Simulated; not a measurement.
# Timings for Mg4Se: PBE and r²SCAN

The system is a crystal of composition Mg4Se. A run at the r²SCAN level (5 atoms, 12×12×12 k mesh) took 54 s, on 1 thread of an Intel Xeon Platinum 8488C (Sapphire Rapids). Every run below took under five minutes.

Cell: 5 atoms, space group R-3m, edges of 10.954 Å, angles of 19°, 24.46 Å³ per atom. Single points with forces and stress, computed with an electronic-structure code. Settings: a 12×12×12 k mesh; no spin polarisation. Each one ran with 1 thread of an Intel Xeon Platinum 8488C (Sapphire Rapids).

| Method | Basis | Gap (eV) | Pressure (GPa) | Largest force (eV/Å) | Wall time | Notes |
| --- | --- | --- | --- | --- | --- | --- |
| PBE | PAW, 420 eV | none | 0.0 | 0.009 | 1.7 min | also bands on a path, DOS, Bader charges, populations and fields on a grid |
| r²SCAN | PAW, 500 eV | none | −0.8 | 0.171 | 54 s |  |

No cost ratio is given, since the runs differ in settings.

The r²SCAN run was launched with `dft run input.yaml --threads 1 --pin off --max-ram 2560MiB --backend cpu --events-out ev --progress --plain --runs-dir out`.

Times are wall-clock times, each measured once on a shared host, where other jobs can slow it. The program was a development build of December 2026, and later builds may differ in speed. The results hold for the settings shown, and need not be converged.
